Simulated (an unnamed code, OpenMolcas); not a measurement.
# Timings for SiN2H6O: PBE, CCSD(T) and more

SiN2H6O has 10 atoms, and is taken here with a charge of +1 and with spin multiplicity 2. A run at the CCSD(T)/def2-SVP level (90 basis functions) needed 2.2 min in the unnamed code, on 1 thread of an Arm Neoverse V1.

Neighbour distances include: Si–O 1.65 Å, Si–N 1.71 Å, Si–H 1.48 Å, O–H 0.96 Å. Single points, run with the unnamed code. Settings: def2-SVP (90 functions); unrestricted. Each run used 1 thread of an Arm Neoverse V1.

| Method | Energy (hartree) | Correlation energy (hartree) | Wall time | Notes |
| --- | --- | --- | --- | --- |
| PBE | −476.99634 | – | 21 s |  |
| revPBE | −477.24203 | – | 19 s |  |
| r²SCAN | −477.23584 | – | 46 s |  |
| HF | −475.74400 | – | 6.9 s |  |
| HSE06 | −477.00799 | – | 31 s |  |
| PBE0 | −477.02272 | – | 20 s |  |
| ωB97M-V | −477.24834 | – | 2.5 min |  |
| B2PLYP | −477.03466 | – | 37 s | 8 frozen orbitals |
| MP2 | −476.32955 | −0.58555 | 8.4 s | 8 frozen orbitals |
| RPA@PBE | −476.69513 | −1.03061 | 33 s | 8 frozen orbitals |
| CCSD(T) | −476.38836 | −0.64436 | 2.2 min | 8 frozen orbitals |

No ratio to PBE is drawn for the higher levels, because of different settings or searches for a lower state. MP2 gives 91 % of the correlation energy of CCSD(T).

The geometry is the same as above. Single points, computed with OpenMolcas 26.06. Settings: def2-SVP (90 functions). Each one ran with 1 thread of an Arm Neoverse V2.

| Method | Energy (hartree) | Notes |
| --- | --- | --- |
| revPBE | −477.24203 | unrestricted |
| TPSS | −477.40802 | unrestricted |
| HF | −475.74373 | unrestricted |
| PBE0 | −477.02272 | unrestricted |
| CCSD(T) | −476.38795 | 8 frozen orbitals; restricted open-shell |

The CCSD(T) (unnamed code) run was launched with `dft run input.yaml --threads 1 --pin off --max-ram 3480MiB --events-out events.jsonl --progress --plain --runs-dir runs`.

Times are wall-clock times, each measured once on a host shared with other jobs, which makes it rough. The times of the unnamed code are those of a development build of December 2026. Unless noted, its times include a search for a lower state from other starts. Results belong to these settings; their convergence is not shown here.
